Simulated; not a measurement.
# How long does r²SCAN take for BSiHSeF?

BSiHSeF (SMILES FB[Si]=[Se]) has 5 atoms, and is taken here as neutral and with spin multiplicity 2. A run at the r²SCAN-D4/def2-SVP level (83 basis functions) finished in 2.2 s, on 1 thread of an Intel Xeon 6975P-C (Granite Rapids).

Neighbour distances: Si–Se 2.11 Å, B–Si 1.89 Å, B–F 1.35 Å, B–H 1.18 Å. Single points, run with an electronic-structure code. Settings: unrestricted. Hardware for each run: 1 thread of an Intel Xeon 6975P-C (Granite Rapids).
- r²SCAN-D4 (def2-SVP, 83 functions; no search from other starts): 2.2 s; energy −2815.77978 hartree
- HF (STO-3G, 38 functions): 1.5 s; energy −2782.12498 hartree

No cost ratio is given, since the runs differ in settings. ⟨S²⟩ of the unrestricted determinant reaches 1.01, against 0.75 for a pure spin state.

The r²SCAN-D4/def2-SVP run was launched with `dft run input.yaml --threads 1 --pin off --max-ram 2610MiB --events-out events.jsonl --progress --plain --runs-dir runs`.

Times are wall-clock times, each measured once on a host shared with other jobs, which makes it rough. The program was a development build of December 2026, and later builds may differ in speed. Unless noted, its times include a search for a lower state from other starts. The results hold for the settings shown, and need not be converged.
